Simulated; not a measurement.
What PBE0 and CCSD(T) cost for C2HKLi

C2HKLi has 5 atoms, and is taken here with a charge of +1 and with spin multiplicity 3, which need not be its ground state. A run at the CCSD(T)/def2-TZVPP level (128 basis functions) needed 3.2 min, on 1 thread of an Arm Neoverse N1.

Neighbour distances: K–C 2.80 to 2.94 Å, C–C 1.36 Å, Li–C 1.96 Å, C–H 1.11 Å. Single points, computed with an electronic-structure code. Settings: unrestricted. Each one ran with 1 thread of an Arm Neoverse N1.

Method   Basis                       Energy (hartree)  Correlation energy (hartree)  Wall time  Notes
PBE0     def2-TZVPD (136 functions)  −683.65328        –                             37 s       also forces
CCSD(T)  def2-TZVPP (128 functions)  −683.17227        −0.50592                      3.2 min    7 frozen orbitals

No ratio is drawn from the two times, since the runs differ in settings.

The CCSD(T)/def2-TZVPP run was launched with:
    dft run input.yaml --threads 1 --pin off --max-ram 2610MiB --events-out events.jsonl --progress --plain --runs-dir runs

Times are wall-clock times, each measured once on a shared host, where other jobs can slow it. The times of the program are those of a development build of December 2026. Unless noted, its times include a search for a lower state from other starts. Results belong to these settings; their convergence is not shown here.
